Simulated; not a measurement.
# What HF and r²SCAN cost for AlSi2H4Cl

AlSi2H4Cl (SMILES [SiH3][Si][AlH][Cl]) has 8 atoms, and is taken here as neutral and with spin multiplicity 1. A run at the r²SCAN-D4/def2-SVP level (92 basis functions) took 6.9 s, on 1 thread of an AMD EPYC (Zen 3).

Neighbour distances include: Al–Cl 2.04 Å, Si–Si 2.34 Å, Al–Si 2.42 Å, Si–H 1.47 Å. Single points, run with an electronic-structure code. Each run used 1 thread of an AMD EPYC (Zen 3).
- r²SCAN-D4 (def2-SVP, 92 functions; no search from other starts): 6.9 s; energy −1283.48061 hartree, HOMO–LUMO gap 0.53 eV
- HF (STO-3G, 40 functions): 0.66 s; energy −1267.14468 hartree

No cost ratio is given, since the runs differ in settings.

The r²SCAN-D4/def2-SVP run was launched with `dft run input.yaml --threads 1 --pin off --max-ram 2610MiB --events-out events.jsonl --progress --plain --runs-dir runs`.

Each time is the wall time of a single run on a host shared with other jobs, which makes it rough. The times of the program are those of a development build of December 2026. Unless noted, its times include a search for a lower state from other starts. Results belong to these settings; their convergence is not shown here.
